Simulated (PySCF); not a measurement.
What WP04 and PBE0 cost for C3H13GeNOSi

C3H13GeNOSi (SMILES C[N](C)[GeH]([CH3])[O][SiH3]) has 20 atoms, and is taken here as neutral and with spin multiplicity 1. An NMR calculation at the PBE0/pcSseg-1 level (215 basis functions) finished in 72 s in PySCF, on 1 thread of an Arm Neoverse N1.

Neighbour distances include: Ge–O 1.80 Å, Ge–N 1.82 Å, Ge–C 1.94 Å, Si–O 1.65 Å. NMR calculations, computed with PySCF 2.14.0 (with in-house routines). Settings: pcSseg-1 (215 functions); density fitting. Each one ran with 1 thread of an Arm Neoverse N1.

Method  Mean C shielding (ppm)  Mean H shielding (ppm)  HOMO–LUMO gap (eV)  Wall time  Notes
PBE0    157.7                   28.42                   6.87                72 s       also field gradients
WP04    144.5                   29.01                   6.38                68 s

No ratio is drawn from the two times, since the runs differ in settings.

Times are wall-clock times, each measured once on a host shared with other jobs, which makes it rough. Results belong to these settings; their convergence is not shown here.
